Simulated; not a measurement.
# The cost of calculations on CH3OS

CH3OS has 6 atoms, and is taken here with a charge of −1 and with spin multiplicity 1. A run at the CCSD(T)/def2-TZVPPD level (179 basis functions) finished in 28 s, on 2 threads of an Arm Neoverse V2.

Neighbour distances: C–O 1.22 Å, S–H 1.34 Å, C–H 1.10 Å. No bond of normal length joins CH2O and HS, which come within 2.71 Å. Single points, computed with an electronic-structure code. Settings: def2-TZVPPD (179 functions). Hardware for each run: 2 threads of an Arm Neoverse V2.
- PBE-D4: 1.4 s; energy −513.11402 hartree
- r²SCAN-D4: 2.9 s; energy −513.32030 hartree
- B3LYP-D4: 1.9 s; energy −513.44147 hartree
- PBE0-D4: 1.8 s; energy −513.13976 hartree, HOMO–LUMO gap 4.73 eV
- ωB97M-V: 6.0 s; energy −513.33937 hartree
- CCSD(T) (7 frozen orbitals): 28 s; energy −512.72016 hartree, correlation energy −0.65757 hartree

At the same numerical settings on the same kind of machine, r²SCAN-D4 took about 2.1 times as long as PBE-D4, ωB97M-V about 4.5 times and CCSD(T) about 20 times.

The CCSD(T) run was launched with `dft run in.yaml --threads 2 --pin off --events-out ev --progress --plain --max-ram 4352MiB`.

Each time is the wall time of a single run on a host shared with other jobs, which makes it rough. The program was a development build of December 2026, and later builds may differ in speed. Unless noted, its times include a search for a lower state from other starts. The results hold for the settings shown, and need not be converged.
